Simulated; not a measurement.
# What r²SCAN and CCSD(T) cost for Si2TeClF

Si2TeClF (SMILES F[Si]#[Te]#[Si]Cl) has 5 atoms, and is taken here as neutral and with spin multiplicity 1. A run at the CCSD(T)/def2-SVP level (94 basis functions) finished in 15 s, on 1 thread of an AMD EPYC 7R43 (Zen 3). Every run below took under a minute.

Neighbour distances: Si–Te 2.55 to 2.56 Å, Si–Cl 2.10 Å, Si–F 1.64 Å. Single points, run with an electronic-structure code. Settings: core potential. Hardware for each run: 1 thread of an AMD EPYC 7R43 (Zen 3).

| Method | Basis | Energy (hartree) | Correlation energy (hartree) | HOMO–LUMO gap (eV) | Dipole (D) | Wall time | Notes |
| --- | --- | --- | --- | --- | --- | --- | --- |
| PBE0 | def2-TZVPD (231 functions) | −1406.75270 | – | 3.97 | 0.77 | 19 s | also forces |
| MP2 | def2-TZVPP (207 functions) | −1405.06760 | −1.09527 | – | – | 15 s | 20 frozen orbitals |
| CCSD(T) | def2-SVP (94 functions) | −1404.11421 | −0.64869 | – | – | 15 s | 20 frozen orbitals |

No ratio to PBE0/def2-TZVPD is drawn for MP2/def2-TZVPP or CCSD(T)/def2-SVP, since the runs differ in settings.

Another geometry was used too. Neighbour distances: Si–Te 2.50 to 2.51 Å, Si–Cl 2.09 Å, Si–F 1.66 Å. Single point, run with an electronic-structure code. Settings: def2-SVP (94 functions); no search from other starts; core potential. r²SCAN-D4 took 3.6 s on 1 thread of an AMD EPYC 7R43 (Zen 3). Result: energy −1406.70789 hartree, HOMO–LUMO gap 2.54 eV.

The CCSD(T)/def2-SVP run was launched with `dft run input.yaml --threads 1 --pin off --max-ram 2610MiB --events-out events.jsonl --progress --plain --runs-dir runs`.

Times are wall-clock times, each measured once on a host shared with other jobs, which makes it rough. The program was a development build of December 2026, and later builds may differ in speed. Unless noted, its times include a search for a lower state from other starts. The results hold for the settings shown, and need not be converged.
